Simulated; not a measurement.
# The cost of calculations on YbCu5

The system is a crystal of composition YbCu5. A relaxation of cell and atoms at the r²SCAN level (6 atoms, 9×9×8 k mesh) needed 69 s, on 8 threads of an Arm Neoverse V1. Every run below took under five minutes.

Starting cell: 6 atoms, space group P6/mmm, edges of 5.121, 5.121 and 3.963 Å, angles of 90°, 90° and 120°, 15.00 Å³ per atom. Relaxations of cell and atoms, computed with an electronic-structure code. Further output: fields on a grid. Settings: a 9×9×8 k mesh; no spin polarisation. Hardware for each run: 8 threads of an Arm Neoverse V1.

| Method | Basis | Relaxed volume (Å³/atom) | Gap (eV) | Wall time |
| --- | --- | --- | --- | --- |
| PBE | PAW, 420 eV | 15.08 | none | 31 s |
| PBEsol | PAW, 420 eV | 14.20 | none | 30 s |
| r²SCAN | PAW, 500 eV | 14.46 | none | 69 s |

No ratio to PBE is drawn for r²SCAN, since the runs differ in settings.

The r²SCAN run was launched with `dft run input.yaml --threads 8 --pin off --max-ram 14336MiB --backend cpu --events-out ev --progress --plain --runs-dir out`.

Each time is the wall time of a single run on a host shared with other jobs, which makes it rough. The times of the program are those of a development build of December 2026. The results hold for the settings shown, and need not be converged.
